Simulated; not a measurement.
What BHLYP and ωB97X cost for C5H8Si

C5H8Si has 14 atoms, and is taken here with a charge of +1 and with spin multiplicity 2. A run at the ωB97X/def2-SVPD level (188 basis functions) needed 41 s, on 4 threads of an Arm Neoverse V1.

Neighbour distances: Si–C 1.86 to 2.30 Å, C–C 1.33 to 1.51 Å, Si–H 1.49 Å, C–H 1.08 to 1.09 Å. Single point with forces, run with an electronic-structure code. Settings: 6-31++G** (160 functions); unrestricted; scalar-relativistic. BHLYP-D3(BJ) took 10 s on 4 threads of an Arm Neoverse V1. Result: energy −484.97448 hartree.

Another geometry was used too. Neighbour distances: Si–C 1.57 to 2.02 Å, C–C 1.17 to 1.78 Å, Si–H 1.57 to 1.71 Å, C–H 1.05 to 1.24 Å. No bond of normal length joins C5H7Si and H, which come within 1.40 Å. The geometry need not be a minimum. Single point with forces, computed with an electronic-structure code. Settings: def2-SVPD (188 functions); unrestricted. ωB97X took 41 s on 4 threads of an Arm Neoverse V1. Result: energy −483.82432 hartree.

The ωB97X/def2-SVPD run was launched with:
    dft run in.yaml --threads 4 --pin off --events-out ev --progress --plain --max-ram 10444MiB

Times are wall-clock times, each measured once on a host shared with other jobs, which makes it rough. The times of the program are those of a development build of December 2026. Unless noted, its times include a search for a lower state from other starts. Results belong to these settings; their convergence is not shown here.
